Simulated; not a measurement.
The cost of calculations on Ge2O4

Ge2O4 has 6 atoms, and is taken here with a charge of −1 and with spin multiplicity 4, which need not be its ground state. A run at the MP2/def2-TZVPD level (268 basis functions) needed 31 s, on 4 threads of an Arm Neoverse V1, building on an earlier run. Every run below took under five minutes.

Neighbour distances: Ge–Ge 2.72 Å, Ge–O 1.77 to 1.89 Å. Single points, computed with an electronic-structure code. Settings: def2-TZVPD (268 functions); unrestricted; no search from other starts; started from an earlier run. Each run used 4 threads of an Arm Neoverse V1.

Method     Energy (hartree)  Correlation energy (hartree)  Wall time  Notes
PBE-D4     −4454.18367       –                             9.5 s
r²SCAN-D4  −4454.93507       –                             46 s
HF         −4450.34109       –                             41 s
HSE06-D4   −4454.22115       –                             74 s
PBE0-D4    −4454.23066       –                             73 s
MP2        −4451.69173       −1.35059                      31 s       22 frozen orbitals

No ratio to PBE-D4 is drawn for the higher levels, because of a start from an earlier run.

The MP2 run was launched with:
    dft run in.yaml --threads 4 --pin off --events-out ev --progress --plain --max-ram 4787MiB

Each time is the wall time of a single run on a shared host, where other jobs can slow it. The program was a development build of December 2026, and later builds may differ in speed. Results belong to these settings; their convergence is not shown here.
